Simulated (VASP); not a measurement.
What PBE and r²SCAN cost for KMoS2

The system is a crystal of composition KMoS2. A run at the r²SCAN level (4 atoms, 6×6×6 k mesh) took 21 min in VASP, with 1 MPI rank on an Intel Xeon 6975P-C (Granite Rapids).

Cell: 4 atoms, space group R-3m, edges of 7.307 Å, angles of 30.4°, 22.19 Å³ per atom. Single points with forces, stress and populations, computed with VASP 6.6.1. Settings: a 6×6×6 k mesh; spin-polarised.

Method  Basis                         Gap (eV)  Pressure (GPa)  Largest force (eV/Å)  Net moment (μB)  Wall time  Hardware                                          Notes
PBE+U   PAW (K_sv, Mo_sv, S), 500 eV  2.79      3.6             0.233                 3.00             7.6 min    1 MPI rank, Intel Xeon Platinum 8375C (Ice Lake)  U = 8 eV on Mo
r²SCAN  PAW (K_sv, Mo_sv, S), 550 eV  0.55      −5.0            1.150                 1.00             21 min     1 MPI rank, Intel Xeon 6975P-C (Granite Rapids)   also fields on a grid

No cost ratio is given, since the runs differ in hardware and settings. The time of r²SCAN includes a first step with PBE, which took 4.7 min.

Each step of the r²SCAN run was launched with:
    mpirun -np 1 vasp_std > vasp.out

Each time is the wall time of a single run on a shared host, where other jobs can slow it. Gaps are read on the k mesh, which can miss the band edges. The results hold for the settings shown, and need not be converged.
